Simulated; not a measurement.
# How long does RPA@PBE take for C2H6As2N2Pt?

C2H6As2N2Pt has 13 atoms, and is taken here as neutral and with spin multiplicity 1. A run at the RPA@PBE/def2-TZVP level (296 basis functions) needed 17 s, on 4 threads of an Arm Neoverse V1, building on an earlier run. Every run below took under a minute.

Neighbour distances: Pt–As 2.39 Å, Pt–C 2.00 to 2.01 Å, C–N 1.17 Å, As–H 1.50 Å. Single points, computed with an electronic-structure code. Settings: def2-TZVP (296 functions); no search from other starts; core potential; started from an earlier run. Each one ran with 4 threads of an Arm Neoverse V1.

| Method | Energy (hartree) | Correlation energy (hartree) | HOMO–LUMO gap (eV) | Dipole (D) | Wall time | Notes |
| --- | --- | --- | --- | --- | --- | --- |
| PBE-D4 | −4779.69809 | – | 3.68 | – | 5.5 s |  |
| r²SCAN-D4 | −4780.47344 | – | 4.09 | – | 11 s |  |
| PBE0-D4 | −4779.77164 | – | 5.87 | 0.05 | 16 s | also forces |
| r²SCAN0-D4 | −4780.34628 | – | 6.14 | – | 16 s |  |
| PBE-QIDH | −4778.91411 | – | – | – | 18 s | 22 frozen orbitals |
| MP2 | −4776.78949 | −1.73293 | – | – | 12 s | 22 frozen orbitals |
| RPA@PBE | −4777.46436 | −2.52908 | – | – | 17 s | 22 frozen orbitals |

No ratio to PBE-D4 is drawn for the higher levels, because of different settings or a start from an earlier run.

The RPA@PBE run was launched with `dft run in.yaml --threads 4 --pin off --events-out ev --progress --plain --max-ram 8704MiB`.

Each time is the wall time of a single run on a host shared with other jobs, which makes it rough. The program was a development build of December 2026, and later builds may differ in speed. Results belong to these settings; their convergence is not shown here.
